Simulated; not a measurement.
The cost of calculations on CH3GaP

CH3GaP has 6 atoms, and is taken here with a charge of +1 and with spin multiplicity 1. A run at the r²SCAN-D4/def2-SVP level (79 basis functions) took 0.93 s, on 2 threads of an Intel Xeon Platinum 8375C (Ice Lake).

Neighbour distances: Ga–P 2.78 Å, C–P 1.67 Å, P–H 1.40 Å, C–H 1.08 to 1.09 Å. Single points, computed with an electronic-structure code. Each run used 2 threads of an Intel Xeon Platinum 8375C (Ice Lake).

Method     Basis                    Energy (hartree)  HOMO–LUMO gap (eV)  Wall time  Notes
r²SCAN-D4  def2-SVP (79 functions)  −2305.38224       4.23                0.93 s     no search from other starts
HF         STO-3G (35 functions)    −2276.65435       –                   1.1 s

No cost ratio is given, since the runs differ in settings.

The r²SCAN-D4/def2-SVP run was launched with:
    dft run input.yaml --threads 2 --pin off --max-ram 4350MiB --events-out events.jsonl --progress --plain --runs-dir runs

Times are wall-clock times, each measured once on a host shared with other jobs, which makes it rough. The program was a development build of December 2026, and later builds may differ in speed. Unless noted, its times include a search for a lower state from other starts. The results hold for the settings shown, and need not be converged.
